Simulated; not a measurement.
# Timings for LiBe31Se32: PBEsol and HSE06

The system is a supercell of composition LiBe31Se32 with a charge of +1 per cell. A run at the HSE06 level (64 atoms, 1×1×1 shifted k mesh) finished in 34 s, on one NVIDIA GB200 GPU and 8 threads of an Arm Neoverse V2. Every run below took under a minute.

Cell: 64 atoms, edges of 10.258 Å, angles of 90°, 16.86 Å³ per atom. Single point with forces, populations and analysis of states, computed with an electronic-structure code. Settings: plane waves to 420 eV with PAW; a 1×1×1 shifted k mesh; spin-polarised; symmetry off. HSE06 took 34 s on one NVIDIA GB200 GPU and 8 threads of an Arm Neoverse V2. Result: largest force 0.122 eV/Å.

At one k point in this cell, the results of HSE06 may be off.

Starting cell: 64 atoms, edges of 10.258 Å, angles of 90°, 16.86 Å³ per atom. Its atoms' positions may differ from those above. Relaxation of the atoms, computed with an electronic-structure code. Further output: populations. Settings: plane waves to 420 eV with PAW; a 1×1×1 shifted k mesh; spin-polarised; symmetry off. PBEsol took 7.6 s on one NVIDIA GB300 GPU and 8 threads of an Arm Neoverse V2. Result: gap 0.09 eV, net moment 1.96 μB.

The HSE06 run was launched with `dft run in.yaml --threads 8 --pin off --max-ram 118750MiB --runs-dir r --events-out ev --progress --plain --backend cuda --devices 0, --max-vram 170GiB`.

Times are wall-clock times, each measured once on a host shared with other jobs, which makes it rough. Other jobs may have used the GPU too. The times of the program are those of a development build of December 2026. With spin, its times can include a search for a lower state. Gaps lie between the cell's highest filled and lowest empty level on the k mesh. Results belong to these settings; their convergence is not shown here.
